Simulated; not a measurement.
C2HBGa at 3 levels of theory: results, times and hardware

C2HBGa (SMILES [BH+]C#[C][Ga]) has 5 atoms, and is taken here with a charge of +1 and with spin multiplicity 3, which need not be its ground state. A run at the PBE0/def2-TZVPD level (174 basis functions) finished in 2.9 min, on 1 thread of an Intel Xeon at 2.5 GHz (Skylake/Cascade Lake). Every run below took under five minutes.

Neighbour distances: Ga–C 2.07 Å, C–C 1.25 Å, B–C 1.41 Å, B–H 1.14 Å. Single points, computed with an electronic-structure code. Settings: unrestricted. Each one ran with 1 thread of an Intel Xeon at 2.5 GHz (Skylake/Cascade Lake).

Method     Basis                    Energy (hartree)  Wall time  Notes
r²SCAN-D4  def2-SVP (79 functions)  −2025.65853       22 s       no search from other starts
HF         STO-3G (34 functions)    −2000.41737       36 s

No cost ratio is given, since the runs differ in settings. ⟨S²⟩ of the unrestricted determinant reaches 2.45, against 2.00 for a pure spin state. A busy host probably lengthened the run of HF/STO-3G.

Another geometry was used too. Neighbour distances: Ga–C 2.38 Å, C–C 1.26 Å, B–C 1.40 Å, B–H 1.18 Å. Single point, run with an electronic-structure code. Settings: def2-TZVPD (174 functions); unrestricted. PBE0 took 2.9 min on 1 thread of an Intel Xeon at 2.5 GHz (Skylake/Cascade Lake). Result: energy −2025.66760 hartree.

The PBE0/def2-TZVPD run was launched with:
    dft run input.yaml --threads 1 --pin off --max-ram 2610MiB --events-out events.jsonl --progress --plain --runs-dir runs

Each time is the wall time of a single run on a shared host, where other jobs can slow it. The program was a development build of December 2026, and later builds may differ in speed. Unless noted, its times include a search for a lower state from other starts. The results hold for the settings shown, and need not be converged.
